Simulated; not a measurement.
# Timings for MgPNHF: HF and r²SCAN

MgPNHF (SMILES N=[P][Mg][F]) has 5 atoms, and is taken here as neutral and with spin multiplicity 1. A run at the r²SCAN-D4/def2-SVP level (69 basis functions) finished in 4.2 s, on 1 thread of an Intel Xeon at 2.5 GHz (Skylake/Cascade Lake).

Neighbour distances: Mg–P 2.49 Å, P–N 1.53 Å, Mg–F 1.75 Å, N–H 1.02 Å. Single points, computed with an electronic-structure code. Each one ran with 1 thread of an Intel Xeon at 2.5 GHz (Skylake/Cascade Lake).
- r²SCAN-D4 (def2-SVP, 69 functions; no search from other starts): 4.2 s; energy −696.21245 hartree
- HF (STO-3G, 29 functions): 0.60 s; energy −686.28615 hartree

No ratio is drawn from the two times, since the runs differ in settings.

The r²SCAN-D4/def2-SVP run was launched with `dft run input.yaml --threads 1 --pin off --max-ram 2610MiB --events-out events.jsonl --progress --plain --runs-dir runs`.

Each time is the wall time of a single run on a host shared with other jobs, which makes it rough. The times of the program are those of a development build of December 2026. Unless noted, its times include a search for a lower state from other starts. The results hold for the settings shown, and need not be converged.
